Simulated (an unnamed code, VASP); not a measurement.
BaCa2Ti3O9 at 2 levels of theory: results, times and hardware

The system is a crystal of composition BaCa2Ti3O9. A relaxation of cell and atoms at the r²SCAN level (15 atoms, 6×6×4 k mesh) finished in 17 min in the unnamed code, on 2 threads of an Arm Neoverse V1.

Starting cell: 15 atoms, space group Cm, edges of 5.474, 5.602 and 6.809 Å, angles of 92.1°, 90° and 119.2°, 12.14 Å³ per atom. Relaxation of cell and atoms, run with the unnamed code. Settings: plane waves to 500 eV with PAW; a 6×6×4 k mesh; no spin polarisation. r²SCAN took 17 min on 2 threads of an Arm Neoverse V1. Result: relaxed volume 12.31 Å³/atom, gap 2.55 eV.

Another cell: 15 atoms, space group Cm, edges of 5.433, 5.869 and 7.087 Å, angles of 98.4°, 90° and 117.6°, 13.17 Å³ per atom. Single point with forces and stress, run with VASP 6.6.1. Settings: plane waves to 600 eV with PAW (Ba_sv, Ca_sv, O, Ti_sv); a 6×6×4 k mesh; no spin polarisation. PBE+U (U = 2 eV on Ti) with 4 MPI ranks on an Intel Xeon Platinum 8375C (Ice Lake). Result: gap 2.47 eV, pressure 2.6 GPa, largest force 0.628 eV/Å.

The forces show that the atoms are well away from equilibrium.

The r²SCAN run was launched with:
    dft run input.yaml --threads 2 --pin off --max-ram 5120MiB --backend cpu --events-out ev --progress --plain --runs-dir out

Times are wall-clock times, each measured once on a host shared with other jobs, which makes it rough. The times of the unnamed code are those of a development build of December 2026. Gaps are read on the k mesh, which can miss the band edges. Results belong to these settings; their convergence is not shown here.
